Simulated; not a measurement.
# What PBE and PBE0 cost for CuPH3I

CuPH3I has 6 atoms, and is taken here with a charge of +1 and with spin multiplicity 2. A run at the PBE0-D4/def2-TZVP level (150 basis functions) finished in 10 s, on 4 threads of an Intel Xeon Platinum 8259CL (Cascade Lake), building on an earlier run.

Neighbour distances: Cu–I 2.42 Å, Cu–P 2.21 Å, P–H 1.42 Å. Single points, run with an electronic-structure code. Settings: def2-TZVP (150 functions); unrestricted; no search from other starts; core potential; started from an earlier run. Hardware for each run: 4 threads of an Intel Xeon Platinum 8259CL (Cascade Lake).

| Method | Energy (hartree) | Wall time |
| --- | --- | --- |
| PBE-D4 | −2280.76215 | 11 s |
| r²SCAN-D4 | −2281.25267 | 18 s |
| PBE0-D4 | −2280.81162 | 10 s |

No ratio to PBE-D4 is drawn for r²SCAN-D4 or PBE0-D4, because of a start from an earlier run.

The PBE0-D4 run was launched with `dft run in.yaml --threads 4 --pin off --events-out ev --progress --plain --max-ram 3916MiB`.

Each time is the wall time of a single run on a host shared with other jobs, which makes it rough. The program was a development build of December 2026, and later builds may differ in speed. Results belong to these settings; their convergence is not shown here.
